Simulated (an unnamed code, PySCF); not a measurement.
# Timings for C3H9O3Zr: PBE, CCSD(T) and more

C3H9O3Zr has 16 atoms, and is taken here as neutral and with spin multiplicity 2.

Neighbour distances: Zr–O 1.93 Å, C–O 1.38 Å, C–H 1.11 Å. Single points, computed with the unnamed code. Settings: unrestricted; core potential. Hardware for each run: 8 threads of an Intel Xeon at 2.5 GHz (Skylake/Cascade Lake).

| Method | Basis | Energy (hartree) | Dipole (D) | Wall time | Notes |
| --- | --- | --- | --- | --- | --- |
| LDA | def2-TZVPP | −389.89274 | 0.02 | 6.7 s | also forces |
| PBE-D4 | def2-TZVPP | −392.36328 | 0.02 | 11 s | also forces |
| B97M-V | def2-TZVPP | −392.68360 | 0.01 | 33 s | also forces |
| r²SCAN-D4 | def2-TZVPP | −392.58587 | 0.02 | 18 s | also forces |
| B3LYP-D4 | def2-TZVPP | −392.79258 | 0.01 | 17 s | also forces |
| PBE0-D4 | def2-TZVPP | −392.34890 | 0.01 | 20 s | also forces |
| ωB97M-V | def2-TZVPP | −392.51716 | 0.01 | 37 s | also forces |
| B2PLYP | def2-TZVPP | −392.40295 | – | 28 s |  |
| MP2 | def2-TZVPP | −391.82756 | – | 43 s |  |
| CCSD(T) | def2-SVP (154 functions) | −391.15333 | – | 4.8 min |  |

No ratio to PBE-D4/def2-TZVPP is drawn for the higher levels, because of different settings or searches for a lower state.

The geometry is the same as above. Single points, run with PySCF 2.14.0. Settings: unrestricted; density fitting; core potential. Each one ran with 4 threads of an Intel Xeon 6975P-C (Granite Rapids).

| Method | Basis | Energy (hartree) | Correlation energy (hartree) | Dipole (D) | Notes |
| --- | --- | --- | --- | --- | --- |
| PBE-D4 | def2-TZVPP (368 functions) | −392.36346 | – | 0.02 |  |
| r²SCAN-D4 | def2-TZVPP (368 functions) | −392.58603 | – | 0.02 |  |
| B3LYP-D4 | def2-TZVPP (368 functions) | −392.79273 | – | 0.01 |  |
| PBE-QIDH | def2-TZVPP (368 functions) | −392.23281 | – | – | 6 frozen orbitals |
| MP2 | def2-TZVPP (368 functions) | −391.82734 | −1.56486 | – | 6 frozen orbitals |
| CCSD(T) | def2-SVP (160 functions) | −391.15345 | −1.30528 | – | 6 frozen orbitals |

The CCSD(T)/def2-SVP (PySCF) run was launched with `python input.py`.

Times are wall-clock times, each measured once on a shared host, where other jobs can slow it. The unnamed code was a development build of December 2026, and later builds may differ in speed. Unless noted, its times include a search for a lower state from other starts. The results hold for the settings shown, and need not be converged.
